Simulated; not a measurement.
# What PBE and r²SCAN cost for PF5

The system is a crystal of composition PF5. A relaxation of cell and atoms at the r²SCAN level (12 atoms, 6×6×4 k mesh) needed 2.7 min, on 1 thread of an Arm Neoverse V2. Every run below took under five minutes.

Starting cell: 12 atoms, space group P6_3/mmc, edges of 5.919, 5.919 and 6.607 Å, angles of 90°, 90° and 120°, 16.70 Å³ per atom. Relaxations of cell and atoms, computed with an electronic-structure code. Settings: a 6×6×4 k mesh; no spin polarisation. Hardware for each run: 1 thread of an Arm Neoverse V2.
- PBE (plane waves to 420 eV with PAW): 92 s; relaxed volume 17.39 Å³/atom, gap 7.21 eV
- r²SCAN (plane waves to 500 eV with PAW): 2.7 min; relaxed volume 13.47 Å³/atom, gap 8.53 eV

No ratio is drawn from the two times, since the runs differ in settings.

The r²SCAN run was launched with `dft run input.yaml --threads 1 --pin off --max-ram 2560MiB --backend cpu --events-out ev --progress --plain --runs-dir out`.

Times are wall-clock times, each measured once on a host shared with other jobs, which makes it rough. The times of the program are those of a development build of December 2026. Gaps are read on the k mesh, which can miss the band edges. The results hold for the settings shown, and need not be converged.
